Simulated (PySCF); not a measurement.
# Timings for C6H4BClF2: HCTH407, PBE0 and more

C6H4BClF2 (SMILES FB(F)c1ccc(Cl)cc1) has 14 atoms, and is taken here as neutral and with spin multiplicity 1. A TDDFT calculation at the PBE0/def2-SVPD level (245 basis functions) needed 41 s in PySCF, on 1 thread of an Arm Neoverse V2. Every run below took under a minute.

Neighbour distances include: C–Cl 1.72 Å, B–F 1.32 Å, C–C 1.38 to 1.40 Å, B–C 1.55 Å. TDDFT calculations with polarisability, computed with PySCF 2.14.0 (with in-house routines). Settings: density fitting. Each run used 1 thread of an Arm Neoverse V2.

| Method | Basis | Lowest singlet excitation (eV) | HOMO–LUMO gap (eV) | Wall time | Notes |
| --- | --- | --- | --- | --- | --- |
| HCTH407 | 6-31++G** (208 functions) | 4.80 | 4.13 | 48 s | 6 singlets and 2 triplets |
| PBE0 | def2-SVPD (245 functions) | 5.09 | 5.90 | 41 s | 6 singlets and 2 triplets |
| ωB97X-D | def2-SVPD (245 functions) | 5.24 | 9.34 | 31 s | 1 singlet; Tamm–Dancoff |

No ratio to HCTH407/6-31++G** is drawn for PBE0/def2-SVPD or ωB97X-D/def2-SVPD, since the runs differ in settings.

Each time is the wall time of a single run on a host shared with other jobs, which makes it rough. The results hold for the settings shown, and need not be converged.
